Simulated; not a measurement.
# Timings for SiH4SO: PBE, CCSD(T) and more

SiH4SO has 7 atoms, and is taken here as neutral and with spin multiplicity 1. A run at the CCSD(T)/def2-TZVPP level (171 basis functions) took 32 s, on 2 threads of an Arm Neoverse V1. Every run below took under a minute.

Neighbour distances include: Si–S 2.08 Å, S–O 1.80 Å, S–H 1.34 to 1.36 Å, Si–H 1.53 Å. Single points, run with an electronic-structure code. Settings: def2-TZVPP (171 functions). Each run used 2 threads of an Arm Neoverse V1.

| Method | Energy (hartree) | Correlation energy (hartree) | HOMO–LUMO gap (eV) | Wall time | Notes |
| --- | --- | --- | --- | --- | --- |
| PBE-D4 | −764.83821 | – | – | 1.9 s |  |
| r²SCAN-D4 | −765.13365 | – | – | 3.9 s |  |
| B3LYP-D4 | −765.27120 | – | – | 2.7 s |  |
| PBE0-D4 | −764.88237 | – | 4.17 | 2.4 s |  |
| ωB97M-V | −765.13880 | – | – | 8.5 s |  |
| CCSD(T) | −764.16306 | −0.64737 | – | 32 s | 11 frozen orbitals |

With matching settings and hardware, r²SCAN-D4 took about 2.1 times as long as PBE-D4, ωB97M-V about 4.6 times and CCSD(T) about 17 times.

The CCSD(T) run was launched with `dft run in.yaml --threads 2 --pin off --events-out ev --progress --plain --max-ram 4352MiB`.

Times are wall-clock times, each measured once on a host shared with other jobs, which makes it rough. The times of the program are those of a development build of December 2026. Unless noted, its times include a search for a lower state from other starts. The results hold for the settings shown, and need not be converged.
